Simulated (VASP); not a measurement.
# What PBE and r²SCAN cost for Li16PSe7

The system is a supercell of composition Li16PSe7 with a charge of −1 per cell. A run at the r²SCAN level (24 atoms, 3×3×3 k mesh) finished in 35 min in VASP, with 1 MPI rank on an AMD EPYC 7R13 (Zen 3).

Cell: 24 atoms, edges of 8.418 Å, angles of 60°, 17.57 Å³ per atom. Single points with forces and stress, run with VASP 6.6.1. Settings: plane waves to 520 eV with PAW (Li_sv, P, Se); a 3×3×3 k mesh; no spin polarisation. Each run used 1 MPI rank on an AMD EPYC 7R13 (Zen 3).

| Method | Largest force (eV/Å) | Wall time | Notes |
| --- | --- | --- | --- |
| PBE | 0.002 | 4.7 min |  |
| r²SCAN | 0.036 | 35 min | also field gradients |

No ratio is drawn from the two times, since the runs differ in settings. The time of r²SCAN includes a first step with PBE, which took 4.9 min.

Each step of the r²SCAN run was launched with `mpirun -np 1 vasp_std > vasp.out`.

Times are wall-clock times, each measured once on a shared host, where other jobs can slow it. The results hold for the settings shown, and need not be converged.
